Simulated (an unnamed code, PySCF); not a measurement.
The cost of calculations on C3H7NS

C3H7NS (SMILES N=CCCS) has 12 atoms, and is taken here as neutral and with spin multiplicity 1. A run at the CCSD(T)/def2-SVP level (109 basis functions) needed 12 s in the unnamed code, on 2 threads of an Arm Neoverse V1.

Neighbour distances include: C–S 1.82 Å, C–N 1.27 Å, C–C 1.50 to 1.52 Å, S–H 1.35 Å. Single points, computed with the unnamed code. Each run used 2 threads of an Arm Neoverse V1.

Method   Basis                       Energy (hartree)  Correlation energy (hartree)  Wall time  Notes
MP2      def2-TZVPP (264 functions)  −570.60398        −0.88805                      7.8 s      9 frozen orbitals
CCSD(T)  def2-SVP (109 functions)    −570.17997        −0.79774                      12 s       9 frozen orbitals

No cost ratio is given, since the runs differ in settings.

Another geometry was used too. Neighbour distances include: C–S 1.84 Å, C–N 1.25 Å, C–C 1.50 to 1.52 Å, S–H 1.33 Å. Single points, run with PySCF 2.14.0.

Method  Basis                         Energy (hartree)  Correlation energy (hartree)  HOMO–LUMO gap (eV)  Dipole (D)  Notes
BLYP    def2-SVPD (163 functions)     −571.12425        –                             4.27                1.00
MP2     ANO-RCC-VDZP (109 functions)  −571.60116        −0.73535                      –                   –           9 frozen orbitals; sfX2C

Another geometry was used too. Neighbour distances include: C–S 1.83 Å, C–N 1.25 Å, C–C 1.49 to 1.52 Å, S–H 1.33 Å. Single point, computed with the unnamed code. Settings: def2-SVP (109 functions); no search from other starts. r²SCAN-D4 took 2.4 s on 2 threads of an Arm Neoverse V1. Result: energy −571.06254 hartree.

The CCSD(T)/def2-SVP run was launched with:
    dft run input.yaml --threads 2 --pin off --max-ram 4350MiB --events-out events.jsonl --progress --plain --runs-dir runs

Times are wall-clock times, each measured once on a host shared with other jobs, which makes it rough. The times of the unnamed code are those of a development build of December 2026. Unless noted, its times include a search for a lower state from other starts. Results belong to these settings; their convergence is not shown here.
